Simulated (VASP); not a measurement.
# The cost of calculations on SmC

The system is a crystal of composition SmC. A run at the r²SCAN level (2 atoms, 10×10×10 k mesh) took 11 min in VASP, with 1 MPI rank on an Intel Xeon (Emerald Rapids).

Cell: 2 atoms, space group Pm-3m, edges of 3.149 Å, angles of 90°, 15.61 Å³ per atom. Single points with populations, computed with VASP 6.6.1. Settings: spin-polarised. Each run used 1 MPI rank on an Intel Xeon (Emerald Rapids).
- PBE (plane waves to 600 eV with PAW (C, Sm); 6×6×6 mesh): 55 s; no gap, pressure −0.2 GPa, net moment 4.91 μB
- r²SCAN (plane waves to 800 eV with PAW (C, Sm); 10×10×10 mesh; also fields on a grid): 11 min; no gap, pressure 1.5 GPa, net moment 4.11 μB

No cost ratio is given, since the runs differ in settings. The time of r²SCAN includes a first step with PBE, which took 2.1 min.

Each step of the r²SCAN run was launched with `mpirun -np 1 vasp_std > vasp.out`.

Times are wall-clock times, each measured once on a shared host, where other jobs can slow it. Some runs may not have reached the lowest state. The results hold for the settings shown, and need not be converged.
